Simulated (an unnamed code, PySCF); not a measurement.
# Timings for C3H2Cl3F: r²SCAN and more

C3H2Cl3F (SMILES FC=CC(Cl)(Cl)Cl) has 9 atoms, and is taken here as neutral and with spin multiplicity 1.

Neighbour distances: C–Cl 1.77 to 1.79 Å, C–F 1.33 Å, C–C 1.32 to 1.49 Å, C–H 1.08 Å. Single points, run with the unnamed code. Each one ran with 2 threads of an Intel Xeon at 2.7 GHz.
- r²SCAN-D4 (def2-SVP, 120 functions; no search from other starts): 1.9 s; energy −1595.12495 hartree
- HF (STO-3G, 49 functions): 0.59 s; energy −1575.08493 hartree

No cost ratio is given, since the runs differ in settings.

Another geometry was used too. Neighbour distances: C–Cl 1.77 to 1.79 Å, C–F 1.33 Å, C–C 1.32 to 1.48 Å, C–H 1.08 Å. Single point, run with PySCF 2.14.0 (with in-house routines). Settings: def2-SVP (120 functions); density fitting; continuum solvent, chloroform. B3LYP result: energy −1595.35796 hartree, HOMO–LUMO gap 6.80 eV, dipole 0.91 D.

The r²SCAN-D4/def2-SVP run was launched with `dft run input.yaml --threads 2 --pin off --max-ram 4350MiB --events-out events.jsonl --progress --plain --runs-dir runs`.

Each time is the wall time of a single run on a host shared with other jobs, which makes it rough. The unnamed code was a development build of December 2026, and later builds may differ in speed. Unless noted, its times include a search for a lower state from other starts. The results hold for the settings shown, and need not be converged.
